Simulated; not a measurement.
# C5H6BNSi at 2 levels of theory: results, times and hardware

C5H6BNSi (SMILES N#CC1=CBC=C1[SiH3]) has 14 atoms, and is taken here as neutral and with spin multiplicity 1. A run at the r²SCAN-D4/def2-SVP level (146 basis functions) took 3.6 s, on 2 threads of an Arm Neoverse V2. Every run below took under ten seconds.

Neighbour distances include: Si–C 1.88 Å, C–N 1.15 Å, C–C 1.34 to 1.51 Å, B–C 1.57 Å. Single points, run with an electronic-structure code. Each run used 2 threads of an Arm Neoverse V2.

| Method | Basis | Energy (hartree) | HOMO–LUMO gap (eV) | Wall time | Notes |
| --- | --- | --- | --- | --- | --- |
| r²SCAN-D4 | def2-SVP (146 functions) | −562.66175 | 1.84 | 3.6 s | no search from other starts |
| HF | STO-3G (50 functions) | −554.15644 | – | 0.28 s |  |

No cost ratio is given, since the runs differ in settings.

The r²SCAN-D4/def2-SVP run was launched with `dft run input.yaml --threads 2 --pin off --max-ram 5220MiB --events-out events.jsonl --progress --plain --runs-dir runs`.

Times are wall-clock times, each measured once on a shared host, where other jobs can slow it. The times of the program are those of a development build of December 2026. Unless noted, its times include a search for a lower state from other starts. Results belong to these settings; their convergence is not shown here.
